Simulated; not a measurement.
# Timings for C4H6F2O2S: r²SCAN, CCSD(T) and more

C4H6F2O2S (SMILES COCC(=S)OC(F)F) has 15 atoms, and is taken here as neutral and with spin multiplicity 1. A run at the CCSD(T)/def2-SVP level (160 basis functions) finished in 78 s, on 4 threads of an Arm Neoverse V1.

Neighbour distances include: C–S 1.63 Å, C–F 1.33 to 1.35 Å, C–O 1.36 to 1.41 Å, C–C 1.53 Å. Single points, computed with an electronic-structure code. Each one ran with 4 threads of an Arm Neoverse V1.
- MP2 (def2-TZVPP, 374 functions; 13 frozen orbitals): 16 s; energy −903.07503 hartree, correlation energy −1.79485 hartree
- CCSD(T) (def2-SVP, 160 functions; 13 frozen orbitals): 78 s; energy −902.03720 hartree, correlation energy −1.50106 hartree

No cost ratio is given, since the runs differ in settings.

Another geometry was used too. Neighbour distances include: C–S 1.61 Å, C–F 1.34 to 1.35 Å, C–O 1.36 to 1.41 Å, C–C 1.51 Å. Single point, run with an electronic-structure code. Settings: def2-SVP (160 functions); no search from other starts. r²SCAN-D4 took 2.4 s on 4 threads of an Arm Neoverse V1. Result: energy −903.54478 hartree.

The CCSD(T)/def2-SVP run was launched with `dft run input.yaml --threads 4 --pin off --max-ram 7830MiB --events-out events.jsonl --progress --plain --runs-dir runs`.

Times are wall-clock times, each measured once on a host shared with other jobs, which makes it rough. The program was a development build of December 2026, and later builds may differ in speed. Unless noted, its times include a search for a lower state from other starts. The results hold for the settings shown, and need not be converged.
